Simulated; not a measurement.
How long does RPA@PBE take for Cd2Cl2?

Cd2Cl2 has 4 atoms, and is taken here with a charge of +1 and with spin multiplicity 4, which need not be its ground state. A run at the RPA@PBE/def2-TZVP level (154 basis functions) finished in 5.5 s, on 4 threads of an Arm Neoverse V2, building on an earlier run. Every run below took under a minute.

Neighbour distances: Cd–Cl 2.58 Å. No bond of normal length joins CdCl and CdCl, which come within 2.68 Å. Single points, computed with an electronic-structure code. Settings: def2-TZVP (154 functions); unrestricted; no search from other starts; core potential; started from an earlier run. Each run used 4 threads of an Arm Neoverse V2.

Method     Energy (hartree)  Correlation energy (hartree)  Wall time  Notes
LDA        −1252.11658       –                             1.3 s
PBE-D4     −1255.33142       –                             2.9 s
B97M-V     −1255.43884       –                             12 s
r²SCAN-D4  −1255.74723       –                             7.5 s
B3LYP-D4   −1255.84671       –                             4.3 s
PBE0-D4    −1255.38062       –                             4.7 s
ωB97M-V    −1255.50882       –                             14 s
MP2        −1253.85411       −1.30624                      3.4 s      10 frozen orbitals
RPA@PBE    −1254.33275       −1.85902                      5.5 s      10 frozen orbitals

No ratio to PBE-D4 is drawn for the higher levels, because of a start from an earlier run.

The RPA@PBE run was launched with:
    dft run in.yaml --threads 4 --pin off --events-out ev --progress --plain --max-ram 3916MiB

Times are wall-clock times, each measured once on a host shared with other jobs, which makes it rough. The times of the program are those of a development build of December 2026. Results belong to these settings; their convergence is not shown here.
